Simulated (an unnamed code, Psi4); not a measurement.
Si2H4Cl at 9 levels of theory: results, times and hardware

Si2H4Cl (SMILES [SiH2+][SiH2]Cl) has 7 atoms, and is taken here with a charge of +1 and with spin multiplicity 1. A run at the CCSD(T)/def2-TZVPP level (182 basis functions) finished in 40 s in the unnamed code, on 2 threads of an Arm Neoverse N1.

Neighbour distances: Si–Cl 2.01 Å, Si–Si 2.38 Å, Si–H 1.48 Å. Single points, run with the unnamed code. Settings: def2-TZVPP (182 functions). Hardware for each run: 2 threads of an Arm Neoverse N1.

Method     Energy (hartree)  Correlation energy (hartree)  HOMO–LUMO gap (eV)  Wall time  Notes
PBE-D4     −1040.83762       –                             –                   2.7 s
r²SCAN-D4  −1041.23970       –                             –                   6.5 s
B3LYP-D4   −1041.39649       –                             –                   3.5 s
PBE0-D4    −1040.93294       –                             4.29                3.9 s
ωB97M-V    −1041.25248       –                             –                   14 s
CCSD(T)    −1039.94144       −0.47321                      –                   40 s       15 frozen orbitals

On like hardware and at like settings, r²SCAN-D4 took about 2.4 times as long as PBE-D4, ωB97M-V about 5.1 times and CCSD(T) about 15 times.

Another geometry was used too. Neighbour distances: Si–Cl 2.06 Å, Si–Si 2.32 Å, Si–H 1.48 to 1.49 Å. Single points, run with Psi4 1.11. Settings: aug-cc-pVDZ (117 functions).

Method  Energy (hartree)  HOMO–LUMO gap (eV)
PBE     −1040.77403       0.84
TPSS    −1041.34557       1.03
HSE06   −1040.92094       2.15

No ratio to PBE is drawn for TPSS or HSE06, since the runs differ in hardware or settings.

The CCSD(T)/def2-TZVPP run was launched with:
    dft run in.yaml --threads 2 --pin off --events-out ev --progress --plain --max-ram 4352MiB

Times are wall-clock times, each measured once on a host shared with other jobs, which makes it rough. The times of the unnamed code are those of a development build of December 2026. Unless noted, its times include a search for a lower state from other starts. The results hold for the settings shown, and need not be converged.
